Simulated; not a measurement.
# Zn48AlO48: results and run times by method

The system is a supercell of composition Zn48AlO48. A run at the HSE06 level (97 atoms, 1×1×1 k mesh) needed 74 s, on one NVIDIA H100 GPU and 4 threads of an AMD EPYC 7R13 (Zen 3), building on an earlier run. Every run below took under five minutes.

Cell: 97 atoms, edges of 11.362, 11.362 and 10.588 Å, angles of 90°, 90° and 120°, 12.20 Å³ per atom. Single points with forces, computed with an electronic-structure code. Settings: a 1×1×1 k mesh; spin-polarised; total moment held. Hardware for each run: one NVIDIA H100 GPU and 4 threads of an AMD EPYC 7R13 (Zen 3).

| Method | Basis | Gap (eV) | Largest force (eV/Å) | Net moment (μB) | Wall time | Notes |
| --- | --- | --- | --- | --- | --- | --- |
| PBE | PAW (an earlier set), 420 eV | 0.53 | 0.008 | 1.00 | 4.5 s | started from an earlier run |
| r²SCAN | PAW (an earlier set), 500 eV | 0.91 | 0.299 | 1.00 | 6.4 s |  |
| HSE06 | PAW (an earlier set), 420 eV | 1.22 | 0.466 | 1.00 | 74 s | started from an earlier run; also populations, field gradients and analysis of states |

No ratio to PBE is drawn for r²SCAN or HSE06, since the runs differ in settings. From PBE to HSE06 the gap goes from 0.53 to 1.22 eV. At one k point in this cell, the results of HSE06 may be off.

Times are wall-clock times, each measured once on a host shared with other jobs, which makes it rough. Other jobs may have used the GPU too. The times of the program are those of a development build of December 2026. With spin, its times can include a search for a lower state. Gaps lie between the cell's highest filled and lowest empty level on the k mesh. The results hold for the settings shown, and need not be converged.
